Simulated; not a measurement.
# What PBE and r²SCAN cost for LaNi2Zn3

The system is a crystal of composition LaNi2Zn3. A relaxation of cell and atoms at the r²SCAN level (6 atoms, 9×9×10 k mesh) needed 2.5 min, on 1 thread of an Intel Xeon Platinum 8488C (Sapphire Rapids). Every run below took under five minutes.

Starting cell: 6 atoms, space group P6/mmm, edges of 5.270, 5.270 and 4.026 Å, angles of 90°, 90° and 120°, 16.14 Å³ per atom. Relaxations of cell and atoms, computed with an electronic-structure code. Settings: a 9×9×10 k mesh; no spin polarisation.

| Method | Basis | Relaxed volume (Å³/atom) | Gap (eV) | Wall time | Hardware |
| --- | --- | --- | --- | --- | --- |
| PBE | PAW, 420 eV | 16.62 | none | 2.5 min | 1 thread, Arm Neoverse V1 |
| r²SCAN | PAW, 500 eV | 16.13 | none | 2.5 min | 1 thread, Intel Xeon Platinum 8488C (Sapphire Rapids) |

No cost ratio is given, since the runs differ in hardware and settings.

The r²SCAN run was launched with `dft run input.yaml --threads 1 --pin off --max-ram 2560MiB --backend cpu --events-out ev --progress --plain --runs-dir out`.

Each time is the wall time of a single run on a shared host, where other jobs can slow it. The program was a development build of December 2026, and later builds may differ in speed. The results hold for the settings shown, and need not be converged.
